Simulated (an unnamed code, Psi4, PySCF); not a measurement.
# Timings for C4H9Cl: PBE, CCSD(T) and more

C4H9Cl (SMILES CCCCCl) has 14 atoms, and is taken here as neutral and with spin multiplicity 1. A run at the CCSD(T)/def2-TZVPP level (292 basis functions) took 2.3 min in the unnamed code, on 4 threads of an Intel Xeon 6975P-C (Granite Rapids).

Neighbour distances: C–Cl 1.79 Å, C–C 1.51 to 1.52 Å, C–H 1.09 to 1.10 Å. Single points, run with the unnamed code. Each run used 4 threads of an Intel Xeon 6975P-C (Granite Rapids).

| Method | Basis | Energy (hartree) | Correlation energy (hartree) | HOMO–LUMO gap (eV) | Dipole (D) | Wall time | Notes |
| --- | --- | --- | --- | --- | --- | --- | --- |
| BLYP-D4 | def2-TZVPP (292 functions) | −618.04164 | – | 6.65 | – | 1.3 s |  |
| revPBE-D4 | def2-TZVPP (292 functions) | −618.02129 | – | 6.75 | – | 1.3 s |  |
| B97M-V | def2-TZVPP (292 functions) | −618.00990 | – | 7.45 | – | 4.7 s |  |
| r²SCAN-D4 | def2-TZVPP (292 functions) | −617.99405 | – | 7.37 | 2.03 | 2.8 s | also forces |
| HSE06-D4 | def2-TZVPP (292 functions) | −617.76610 | – | 8.40 | – | 2.2 s |  |
| PBE0-D4 | def2-TZVPP (292 functions) | −617.78476 | – | 9.19 | – | 1.9 s |  |
| r²SCANh-D4 | def2-TZVPP (292 functions) | −617.98847 | – | 8.29 | – | 2.9 s |  |
| PBE-QIDH | def2-TZVPP (292 functions) | −617.67432 | – | – | – | 3.8 s | 9 frozen orbitals |
| MP2 | def2-QZVPP (568 functions) | −617.26971 | −0.95940 | – | – | 19 s | 9 frozen orbitals |
| RPA@PBE | def2-TZVPP (292 functions) | −617.74906 | −1.50778 | – | – | 3.5 s | 9 frozen orbitals |
| CCSD(T) | def2-TZVPP (292 functions) | −617.28494 | −0.99490 | – | – | 2.3 min | 9 frozen orbitals |

With matching settings and hardware, PBE-QIDH/def2-TZVPP took about 2.9 times as long as BLYP-D4/def2-TZVPP, RPA@PBE/def2-TZVPP about 2.7 times and CCSD(T)/def2-TZVPP about 110 times. No ratio to BLYP-D4/def2-TZVPP is drawn for r²SCAN-D4/def2-TZVPP or MP2/def2-QZVPP, since the runs differ in settings.

Neighbour distances: C–Cl 1.79 Å, C–C 1.51 to 1.52 Å, C–H 1.09 to 1.10 Å. Single points, run with Psi4 1.11. Settings: 6-31G* (92 functions).

| Method | Energy (hartree) | Correlation energy (hartree) | HOMO–LUMO gap (eV) | Dipole (D) | Notes |
| --- | --- | --- | --- | --- | --- |
| PBE | −617.60533 | – | 6.88 | 2.07 |  |
| r²SCAN | −617.89026 | – | 7.50 | 2.18 | also forces |
| HF | −616.19746 | – | 17.07 | 2.30 | also forces |
| BHLYP | −617.92545 | – | 12.02 | 2.18 | also forces |
| DSD-PBEP86 | −617.28595 | – | – | – | 9 frozen orbitals; density fitting for correlation |
| MP2 | −616.84680 | −0.64934 | – | – | 9 frozen orbitals |
| MP3 | −616.90027 | −0.70280 | – | – | 9 frozen orbitals |
| CCSD(T) | −616.93012 | −0.73266 | – | – | 9 frozen orbitals |

No ratio to PBE is drawn for the higher levels, since the runs differ in hardware or settings. MP2 gives 89 % of the correlation energy of CCSD(T).

Another geometry was used too. Neighbour distances: C–Cl 1.79 Å, C–C 1.51 to 1.52 Å, C–H 1.10 Å. NMR calculations, computed with PySCF 2.14.0 (with in-house routines). Settings: pcSseg-1 (137 functions); density fitting. Each one ran with 1 thread of an Arm Neoverse V2.

| Method | Mean C shielding (ppm) | Mean H shielding (ppm) | HOMO–LUMO gap (eV) |
| --- | --- | --- | --- |
| PBE | 146.1 | 29.53 | 6.73 |
| PBE0 | 152.2 | 29.66 | 9.22 |

Neighbour distances: C–Cl 1.79 Å, C–C 1.51 to 1.52 Å, C–H 1.09 to 1.10 Å. Single point, run with the unnamed code. Settings: STO-6G (38 functions). CCSDT(Q) (9 frozen orbitals) took 20 s on 1 thread of an Arm Neoverse V2. Result: energy −614.67296 hartree, correlation energy −0.29251 hartree.

The CCSD(T)/def2-TZVPP run was launched with `dft run in.yaml --threads 4 --pin off --events-out ev --progress --plain --max-ram 10444MiB`.

Each time is the wall time of a single run on a host shared with other jobs, which makes it rough. The times of the unnamed code are those of a development build of December 2026. Unless noted, its times include a search for a lower state from other starts. The results hold for the settings shown, and need not be converged.
